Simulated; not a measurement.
# B64GeN63: results and run times by method

The system is a supercell of composition B64GeN63 with a charge of −1 per cell. A run at the HSE06 level (128 atoms, 1×1×1 shifted k mesh) finished in 17 s, on one NVIDIA H100 GPU and 4 threads of an AMD EPYC 7R13 (Zen 3), building on an earlier run. Every run below took under a minute.

Cell: 128 atoms, edges of 10.251 Å, angles of 60°, 5.95 Å³ per atom. Single points with forces, computed with an electronic-structure code. Settings: a 1×1×1 shifted k mesh; no spin polarisation. Each run used one NVIDIA H100 GPU and 4 threads of an AMD EPYC 7R13 (Zen 3).
- PBE (plane waves to 420 eV with PAW (an earlier set); started from an earlier run): 2.0 s; gap 2.56 eV, largest force 0.013 eV/Å
- r²SCAN (plane waves to 500 eV with PAW (an earlier set)): 2.9 s; gap 2.99 eV, largest force 0.412 eV/Å
- HSE06 (plane waves to 420 eV with PAW (an earlier set); started from an earlier run; also populations and analysis of states): 17 s; gap 3.74 eV, largest force 0.097 eV/Å

No ratio to PBE is drawn for r²SCAN or HSE06, since the runs differ in settings. From PBE to HSE06 the gap goes from 2.56 to 3.74 eV.

Each time is the wall time of a single run on a shared host, where other jobs can slow it. Other jobs may have used the GPU too. The program was a development build of December 2026, and later builds may differ in speed. Gaps lie between the cell's highest filled and lowest empty level on the k mesh. The 1×1×1 mesh is coarse, and a denser one would cost more. Results belong to these settings; their convergence is not shown here.
